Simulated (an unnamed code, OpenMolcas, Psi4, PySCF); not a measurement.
# Timings for AlCl2F: PBE, CCSD(T) and more

AlCl2F has 4 atoms, and is taken here with a charge of −1 and with spin multiplicity 2. A run at the CCSD(T)/def2-SVPD level (101 basis functions) needed 53 s in the unnamed code, on 1 thread of an Intel Xeon Platinum 8375C (Ice Lake).

Neighbour distances: Al–Cl 2.06 Å, Al–F 1.63 Å. Single points, computed with the unnamed code. Settings: unrestricted.

| Method | Basis | Energy (hartree) | Correlation energy (hartree) | Wall time | Hardware | Notes |
| --- | --- | --- | --- | --- | --- | --- |
| PBE | def2-SVPD (101 functions) | −1261.86585 | – | 8.4 s | 1 thread, Intel Xeon Platinum 8375C (Ice Lake) |  |
| revPBE | def2-SVPD (101 functions) | −1262.20993 | – | 8.1 s | 1 thread, Intel Xeon Platinum 8375C (Ice Lake) |  |
| r²SCAN | def2-SVPD (101 functions) | −1262.34949 | – | 20 s | 1 thread, Intel Xeon Platinum 8375C (Ice Lake) |  |
| HF | def2-SVPD (101 functions) | −1260.13671 | – | 8.1 s | 1 thread, Intel Xeon Platinum 8375C (Ice Lake) |  |
| B3LYP | def2-SVPD (101 functions) | −1262.52210 | – | 12 s | 1 thread, Intel Xeon Platinum 8375C (Ice Lake) |  |
| PBE0 | def2-SVPD (101 functions) | −1261.96137 | – | 13 s | 1 thread, Intel Xeon Platinum 8375C (Ice Lake) |  |
| ωB97M-V | def2-SVPD (101 functions) | −1262.39687 | – | 85 s | 1 thread, Intel Xeon Platinum 8375C (Ice Lake) |  |
| B2PLYP | def2-SVPD (101 functions) | −1262.00074 | – | 16 s | 1 thread, Intel Xeon Platinum 8375C (Ice Lake) | 16 frozen orbitals |
| MP2 | def2-SVPD (101 functions) | −1260.69563 | −0.55892 | 6.9 s | 1 thread, Intel Xeon Platinum 8375C (Ice Lake) | 16 frozen orbitals |
| RPA@PBE | def2-SVPD (101 functions) | −1260.96442 | −0.86375 | 13 s | 1 thread, Intel Xeon Platinum 8375C (Ice Lake) | 16 frozen orbitals |
| CCSD(T) | def2-SVPD (101 functions) | −1260.73617 | −0.59946 | 53 s | 1 thread, Intel Xeon Platinum 8375C (Ice Lake) | 16 frozen orbitals |
| CCSDT | STO-3G (32 functions) | −1246.23784 | −0.04217 | 3.6 s | 1 thread, Arm Neoverse V1 | 16 frozen orbitals |
| CCSDT(Q) | STO-3G (32 functions) | −1246.23788 | −0.04221 | 4.5 s | 1 thread, Arm Neoverse V1 | 16 frozen orbitals |
| full CI | STO-3G (32 functions) | −1246.23787 | – | 11 s | 1 thread, Arm Neoverse V1 | 16 frozen orbitals |

No ratio to PBE/def2-SVPD is drawn for the higher levels, because of different hardware or settings or searches for a lower state. The highest filled level lies above zero in at least one run, where the extra charge is then held only by the finite basis. MP2/def2-SVPD gives 93 % of the correlation energy of CCSD(T)/def2-SVPD. The T1 diagnostic reaches 0.072, so coupled cluster is less dependable here than usual.

The geometry is the same as above. Single points, run with Psi4 1.11. Settings: def2-SVPD (101 functions); unrestricted.

| Method | Energy (hartree) | Correlation energy (hartree) | Notes |
| --- | --- | --- | --- |
| PBE | −1261.86585 | – |  |
| r²SCAN | −1262.34929 | – | also forces |
| HF | −1260.13671 | – |  |
| PBE0 | −1261.96138 | – |  |
| DSD-PBEP86 | −1261.37235 | – | 16 frozen orbitals; density fitting for correlation |
| MP2 | −1260.69563 | −0.55892 | 16 frozen orbitals |
| MP3 | −1260.71651 | −0.57980 | 16 frozen orbitals |
| CCSD | −1260.72046 | −0.58375 | 16 frozen orbitals |

The highest filled level lies above zero in at least one run, where the extra charge is then held only by the finite basis. MP2 gives 96 % of the correlation energy of CCSD.

The geometry is the same as above. Single points, computed with PySCF 2.14.0. Settings: def2-SVPD (101 functions); unrestricted.

| Method | Energy (hartree) | Correlation energy (hartree) | Notes |
| --- | --- | --- | --- |
| PBE | −1261.86585 | – |  |
| r²SCAN | −1262.34947 | – |  |
| PBE0 | −1261.96137 | – |  |
| B2PLYP | −1262.00074 | – | 16 frozen orbitals |
| CCSD(T) | −1260.73617 | −0.59946 | 16 frozen orbitals |

The highest filled level lies above zero in at least one run, where the extra charge is then held only by the finite basis.

The geometry is the same as above. Single points, computed with OpenMolcas 26.06. Settings: def2-SVPD (101 functions); unrestricted. Hardware for each run: 1 thread of an Arm Neoverse V1.

| Method | Energy (hartree) |
| --- | --- |
| PBE | −1261.86585 |
| r²SCAN | −1262.34947 |
| HF | −1260.13671 |
| B3LYP | −1262.52210 |

The highest filled level lies above zero in at least one run, where the extra charge is then held only by the finite basis.

The CCSD(T)/def2-SVPD (unnamed code) run was launched with `dft run molecule.yaml --threads 1 --pin off --max-ram 3480MiB --events-out events.jsonl --progress --plain --runs-dir runs`.

Each time is the wall time of a single run on a shared host, where other jobs can slow it. The unnamed code was a development build of December 2026, and later builds may differ in speed. Unless noted, its times include a search for a lower state from other starts. The results hold for the settings shown, and need not be converged.
